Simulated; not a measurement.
# What r²SCAN and CCSD(T) cost for C2BO

C2BO (SMILES B#C[C-]=O) has 4 atoms, and is taken here with a charge of −1 and with spin multiplicity 1. A run at the CCSD(T)/def2-TZVPPD level (151 basis functions) took 49 s, on 1 thread of an AMD EPYC (Zen 3). Every run below took under a minute.

Neighbour distances: C–O 1.20 Å, C–C 1.28 Å, B–C 1.43 Å. Single points, computed with an electronic-structure code. Hardware for each run: 1 thread of an AMD EPYC (Zen 3).

| Method | Basis | Energy (hartree) | Correlation energy (hartree) | HOMO–LUMO gap (eV) | Wall time | Notes |
| --- | --- | --- | --- | --- | --- | --- |
| PBE0 | def2-TZVPD (151 functions) | −176.08114 | – | 4.55 | 11 s | also forces |
| CCSD(T) | def2-TZVPPD (151 functions) | −175.92698 | −0.65711 | – | 49 s | 4 frozen orbitals |

No ratio is drawn from the two times, since the runs differ in settings.

Another geometry was used too. Neighbour distances: C–O 1.23 Å, C–C 1.24 Å, B–C 1.43 Å. Single point, computed with an electronic-structure code. Settings: def2-SVPD (83 functions); no search from other starts. r²SCAN-D4 took 4.8 s on 1 thread of an AMD EPYC (Zen 3). Result: energy −175.99745 hartree.

A busy host probably lengthened the run of r²SCAN-D4.

The CCSD(T)/def2-TZVPPD run was launched with `dft run input.yaml --threads 1 --pin off --max-ram 2610MiB --events-out events.jsonl --progress --plain --runs-dir runs`.

Each time is the wall time of a single run on a host shared with other jobs, which makes it rough. The program was a development build of December 2026, and later builds may differ in speed. Unless noted, its times include a search for a lower state from other starts. Results belong to these settings; their convergence is not shown here.
